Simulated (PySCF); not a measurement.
# C3H7O2 at 2 levels of theory: results, times and hardware

C3H7O2 (SMILES CO[CH-]CO) has 12 atoms, and is taken here with a charge of −1 and with spin multiplicity 1. An NMR calculation at the PBE0/pcSseg-1 level (120 basis functions) took 12 s in PySCF, on 1 thread of an Intel Xeon Platinum 8488C (Sapphire Rapids). Every run below took under a minute.

Neighbour distances: C–O 1.38 to 1.45 Å, C–C 1.48 Å, O–H 0.97 Å, C–H 1.11 to 1.12 Å. NMR calculation, run with PySCF 2.14.0 (with in-house routines). Settings: pcSseg-1 (120 functions); density fitting. PBE0 took 12 s on 1 thread of an Intel Xeon Platinum 8488C (Sapphire Rapids). Result: mean C shielding 99.7 ppm, mean H shielding 28.51 ppm, HOMO–LUMO gap 4.96 eV.

The geometry is the same as above. Single point, run with PySCF 2.14.0 (with in-house routines). Settings: ma-def2-TZVP (217 functions); density fitting; continuum solvent, ethanol. ωB97X-D3(BJ) took 16 s on 1 thread of an Intel Xeon Platinum 8488C (Sapphire Rapids). Result: energy −269.19867 hartree, HOMO–LUMO gap 7.85 eV.

Times are wall-clock times, each measured once on a host shared with other jobs, which makes it rough. Results belong to these settings; their convergence is not shown here.
